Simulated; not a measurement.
Timings for N2H2S: HF and r²SCAN

N2H2S (SMILES N#SN) has 5 atoms, and is taken here as neutral and with spin multiplicity 1. A run at the r²SCAN-D4/def2-SVP level (56 basis functions) took 0.60 s, on 1 thread of an Intel Xeon 6975P-C (Granite Rapids). Every run below took under ten seconds.

Neighbour distances: N–S 1.44 to 1.70 Å, N–H 1.01 Å. Single points, run with an electronic-structure code. Hardware for each run: 1 thread of an Intel Xeon 6975P-C (Granite Rapids).

Method     Basis                    Energy (hartree)  Wall time  Notes
r²SCAN-D4  def2-SVP (56 functions)  −508.50750        0.60 s     no search from other starts
HF         STO-3G (21 functions)    −501.63558        0.08 s

No ratio is drawn from the two times, since the runs differ in settings.

The r²SCAN-D4/def2-SVP run was launched with:
    dft run input.yaml --threads 1 --pin off --max-ram 2610MiB --events-out events.jsonl --progress --plain --runs-dir runs

Times are wall-clock times, each measured once on a host shared with other jobs, which makes it rough. The program was a development build of December 2026, and later builds may differ in speed. Unless noted, its times include a search for a lower state from other starts. The results hold for the settings shown, and need not be converged.
